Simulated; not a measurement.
# AlGeSiH4: results and run times by method

AlGeSiH4 (SMILES [AlH]1[SiH2][GeH]1) has 7 atoms, and is taken here as neutral and with spin multiplicity 2. A run at the r²SCAN-D4/def2-SVP level (88 basis functions) finished in 3.9 s, on 2 threads of an Arm Neoverse V2. Every run below took under ten seconds.

Neighbour distances include: Ge–Si 2.54 Å, Al–Ge 2.41 Å, Al–Si 2.47 Å, Ge–H 1.69 Å. Single points, run with an electronic-structure code. Settings: unrestricted. Hardware for each run: 2 threads of an Arm Neoverse V2.
- r²SCAN-D4 (def2-SVP, 88 functions; no search from other starts): 3.9 s; energy −2610.77752 hartree
- HF (STO-3G, 40 functions): 0.30 s; energy −2578.55582 hartree

No cost ratio is given, since the runs differ in settings.

The r²SCAN-D4/def2-SVP run was launched with `dft run input.yaml --threads 2 --pin off --max-ram 4350MiB --events-out events.jsonl --progress --plain --runs-dir runs`.

Times are wall-clock times, each measured once on a host shared with other jobs, which makes it rough. The program was a development build of December 2026, and later builds may differ in speed. Unless noted, its times include a search for a lower state from other starts. The results hold for the settings shown, and need not be converged.
